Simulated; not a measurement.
# CH4BFN at 2 levels of theory: results, times and hardware

CH4BFN (SMILES CN[B]F) has 8 atoms, and is taken here as neutral and with spin multiplicity 2. A run at the r²SCAN-D4/def2-SVP level (76 basis functions) took 6.0 s, on 1 thread of an AMD EPYC (Zen 3). Every run below took under ten seconds.

Neighbour distances include: B–F 1.34 Å, C–N 1.46 Å, B–N 1.38 Å, N–H 1.01 Å. Single points, run with an electronic-structure code. Settings: unrestricted. Each one ran with 1 thread of an AMD EPYC (Zen 3).
- r²SCAN-D4 (def2-SVP, 76 functions; no search from other starts): 6.0 s; energy −219.69636 hartree
- HF (STO-3G, 24 functions): 0.87 s; energy −215.90241 hartree

No ratio is drawn from the two times, since the runs differ in settings.

The r²SCAN-D4/def2-SVP run was launched with `dft run input.yaml --threads 1 --pin off --max-ram 2610MiB --events-out events.jsonl --progress --plain --runs-dir runs`.

Times are wall-clock times, each measured once on a shared host, where other jobs can slow it. The times of the program are those of a development build of December 2026. Unless noted, its times include a search for a lower state from other starts. Results belong to these settings; their convergence is not shown here.
